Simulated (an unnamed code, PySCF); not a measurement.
The cost of calculations on BSiH5

BSiH5 has 7 atoms, and is taken here with a charge of +1 and with spin multiplicity 2. A run at the CCSDT(Q)/cc-pVDZ level (57 basis functions) finished in 82 s in the unnamed code, on 1 thread of an Arm Neoverse V1.

Neighbour distances: B–Si 2.10 Å, Si–H 1.48 to 1.49 Å, B–H 1.20 Å. Single points, run with the unnamed code. Settings: cc-pVDZ (57 functions). Each one ran with 1 thread of an Arm Neoverse V1.

Method          Energy (hartree)  Correlation energy (hartree)  Wall time  Notes
PBE             −316.67747        –                             1.6 s      unrestricted
r²SCAN          −316.83500        –                             4.0 s      unrestricted
HF              −316.10187        –                             0.51 s     unrestricted
B3LYP           −316.91296        –                             2.3 s      unrestricted
PBE0            −316.71874        –                             2.3 s      unrestricted
ωB97M-V         −316.82169        –                             11 s       unrestricted
PBE-QIDH        −316.61005        –                             2.7 s      6 frozen orbitals; unrestricted
MP2             −316.26687        −0.16824                      4.5 s      6 frozen orbitals; restricted open-shell; also forces
RPA@PBE         −316.45227        −0.37707                      2.0 s      6 frozen orbitals; unrestricted
SC-NEVPT2(9,9)  −316.26987        –                             18 s       frozen core; restricted open-shell
CCSD(T)         −316.31682        −0.21495                      3.9 s      6 frozen orbitals; unrestricted
CCSDT(Q)        −316.31817        −0.21630                      82 s       6 frozen orbitals; unrestricted

No ratio to PBE is drawn for the higher levels, because of different settings or searches for a lower state. CCSDT(Q) lies 1.35 millihartree below CCSD(T).

Another geometry was used too. Neighbour distances: B–Si 1.96 Å, Si–H 1.47 Å, B–H 1.17 Å. Single points, computed with the unnamed code. Settings: STO-3G (19 functions); unrestricted. Hardware for each run: 1 thread of an Arm Neoverse V2.

Method   Energy (hartree)  Wall time  Notes
PBE      −313.04387        4.5 s
full CI  −312.61080        26 s       6 frozen orbitals

No cost ratio is given, because of searches for a lower state.

Another geometry was used too. Neighbour distances: B–Si 2.01 Å, Si–H 1.49 Å, B–H 1.19 to 1.20 Å. Single points, run with PySCF 2.14.0. Settings: STO-3G (19 functions); unrestricted. Each run used 1 thread of an Arm Neoverse V1.

Method   Energy (hartree)  Correlation energy (hartree)  Notes
PBE      −313.05697        –
r²SCAN   −313.22858        –
B3LYP    −313.28750        –
B2PLYP   −313.07358        –                             6 frozen orbitals
MP2      −312.58864        −0.07183                      6 frozen orbitals
CISD     −312.61830        −0.10149                      6 frozen orbitals
CCSD(T)  −312.62524        −0.10844                      6 frozen orbitals
CCSDT    −312.62585        −0.10905                      6 frozen orbitals

CCSDT lies 0.61 millihartree below CCSD(T).

The CCSDT(Q)/cc-pVDZ run was launched with:
    dft run in.yaml --threads 1 --pin off --events-out ev --progress --plain --max-ram 2393MiB

Each time is the wall time of a single run on a shared host, where other jobs can slow it. The unnamed code was a development build of December 2026, and later builds may differ in speed. Unless noted, its times include a search for a lower state from other starts. The results hold for the settings shown, and need not be converged.
